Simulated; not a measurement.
# The cost of calculations on Ti3Ga

The system is a crystal of composition Ti3Ga. A relaxation of cell and atoms at the r²SCAN level (8 atoms, 7×7×7 k mesh) needed 58 s, on 2 threads of an Intel Xeon Platinum 8488C (Sapphire Rapids).

Starting cell: 8 atoms, space group P6_3/mmc, edges of 5.742, 5.742 and 4.635 Å, angles of 90°, 90° and 120°, 16.54 Å³ per atom. Relaxations of cell and atoms, computed with an electronic-structure code. Settings: no spin polarisation.

| Method | Basis | k mesh | Relaxed volume (Å³/atom) | Gap (eV) | Wall time | Hardware |
| --- | --- | --- | --- | --- | --- | --- |
| PBE | PAW, 420 eV | 12×12×8 | 16.36 | none | 3.7 min | 1 thread, Intel Xeon Platinum 8259CL (Cascade Lake) |
| r²SCAN | PAW (an earlier set), 500 eV | 7×7×7 | 16.18 | none | 58 s | 2 threads, Intel Xeon Platinum 8488C (Sapphire Rapids) |

No ratio is drawn from the two times, since the runs differ in hardware and settings.

The r²SCAN run was launched with `dft run input.yaml --threads 2 --pin off --max-ram 5632MiB --backend cpu --events-out ev --progress --plain --runs-dir out`.

Times are wall-clock times, each measured once on a shared host, where other jobs can slow it. The times of the program are those of a development build of December 2026. Results belong to these settings; their convergence is not shown here.
